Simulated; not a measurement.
# SnBr2 at 9 levels of theory: results, times and hardware

SnBr2 has 3 atoms, and is taken here as neutral and with spin multiplicity 5, which need not be its ground state. A run at the RPA@PBE/def2-TZVP level (146 basis functions) finished in 8.0 s, on 4 threads of an Arm Neoverse V2, building on an earlier run. Every run below took under five minutes.

Neighbour distances: Sn–Br 2.70 Å. Single points, run with an electronic-structure code. Settings: def2-TZVP (146 functions); unrestricted; no search from other starts; core potential; started from an earlier run. Each one ran with 4 threads of an Arm Neoverse V2.

| Method | Energy (hartree) | Correlation energy (hartree) | Wall time | Notes |
| --- | --- | --- | --- | --- |
| PBE-D4 | −5361.74011 | – | 9.0 s |  |
| B97M-V | −5361.56757 | – | 57 s |  |
| r²SCAN-D4 | −5362.56069 | – | 26 s |  |
| HF | −5358.12163 | – | 11 s |  |
| B3LYP-D4 | −5362.63160 | – | 16 s |  |
| PBE0-D4 | −5361.91034 | – | 23 s |  |
| ωB97M-V | −5362.15354 | – | 1.7 min |  |
| MP2 | −5358.90229 | −0.78066 | 7.5 s | 22 frozen orbitals |
| RPA@PBE | −5359.25962 | −1.24129 | 8.0 s | 22 frozen orbitals |

No ratio to PBE-D4 is drawn for the higher levels, because of a start from an earlier run.

The RPA@PBE run was launched with `dft run in.yaml --threads 4 --pin off --events-out ev --progress --plain --max-ram 3916MiB`.

Times are wall-clock times, each measured once on a shared host, where other jobs can slow it. The times of the program are those of a development build of December 2026. The results hold for the settings shown, and need not be converged.
